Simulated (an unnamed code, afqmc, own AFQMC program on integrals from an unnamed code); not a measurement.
# The cost of calculations on MgHSe

MgHSe has 3 atoms, and is taken here as neutral and with spin multiplicity 2. A run at the CCSDT(Q)/cc-pVDZ level (50 basis functions) needed 17 s in the unnamed code, on 1 thread of an Arm Neoverse N1.

Neighbour distances: Mg–Se 2.43 Å, Mg–H 1.69 Å. The geometry need not be a minimum. Single points, run with the unnamed code. Settings: unrestricted.

| Method | Basis | Energy (hartree) | Correlation energy (hartree) | Wall time | Hardware | Notes |
| --- | --- | --- | --- | --- | --- | --- |
| PBE | cc-pVDZ (50 functions) | −2601.70268 | – | 7.5 s | 1 thread, Arm Neoverse N1 |  |
| revPBE | cc-pVDZ (50 functions) | −2601.95046 | – | 8.0 s | 1 thread, Arm Neoverse N1 |  |
| r²SCAN | cc-pVDZ (50 functions) | −2602.15481 | – | 4.0 s | 1 thread, AMD EPYC 9R45 (Zen 5) |  |
| HF | cc-pVDZ (50 functions) | −2600.02556 | – | 2.2 s | 1 thread, Arm Neoverse N1 |  |
| B3LYP | cc-pVDZ (50 functions) | −2602.25441 | – | 5.5 s | 1 thread, Arm Neoverse N1 |  |
| PBE0 | cc-pVDZ (50 functions) | −2601.80354 | – | 1.2 s | 1 thread, AMD EPYC 9R45 (Zen 5) |  |
| r²SCANh | cc-pVDZ (50 functions) | −2602.15109 | – | 13 s | 1 thread, Arm Neoverse N1 |  |
| B2PLYP | cc-pVDZ (50 functions) | −2601.65355 | – | 5.5 s | 1 thread, Arm Neoverse N1 | 19 frozen orbitals |
| MP2 | cc-pVDZ (50 functions) | −2600.14720 | −0.12164 | 3.7 s | 1 thread, Arm Neoverse N1 | 19 frozen orbitals |
| RPA@PBE | cc-pVDZ (50 functions) | −2600.25168 | −0.24433 | 11 s | 1 thread, Arm Neoverse N1 | 19 frozen orbitals |
| CCSD | cc-pVDZ (50 functions) | −2600.19729 | −0.17173 | 16 s | 1 thread, Arm Neoverse N1 | no frozen orbitals |
| CCSD(T) | cc-pVDZ (50 functions) | −2600.17374 | −0.14818 | 7.5 s | 1 thread, Arm Neoverse N1 | 19 frozen orbitals; also forces |
| CCSD(T) | def2-TZVPP (94 functions) | −2600.25141 | −0.19400 | 10 s | 1 thread, Arm Neoverse V1 | 19 frozen orbitals |
| CCSDT | STO-3G (28 functions) | −2571.31139 | −0.05001 | 16 s | 1 thread, Arm Neoverse N1 | 10 frozen orbitals; also forces |
| CCSDT(Q) | cc-pVDZ (50 functions) | −2600.17449 | −0.14893 | 17 s | 1 thread, Arm Neoverse N1 | 19 frozen orbitals |

No ratio to PBE/cc-pVDZ is drawn for the higher levels, because of different hardware or settings or searches for a lower state. CCSDT(Q)/cc-pVDZ lies 0.75 millihartree below CCSD(T)/cc-pVDZ.

The geometry is the same as above. Single point, run with afqmc (an in-house AFQMC program). Settings: cc-pVDZ (50 functions); unrestricted; 9 correlated electrons; integrals made beforehand. AFQMC/CISD (phaseless, with the CISD trial state; statistical error 0.27 millihartree) result: energy −2600.17418 hartree.

The CCSDT(Q)/cc-pVDZ run was launched with `dft run in.yaml --threads 1 --pin off --events-out ev --progress --plain --max-ram 2393MiB`.

Each time is the wall time of a single run on a host shared with other jobs, which makes it rough. The unnamed code was a development build of December 2026, and later builds may differ in speed. Unless noted, its times include a search for a lower state from other starts. The results hold for the settings shown, and need not be converged.
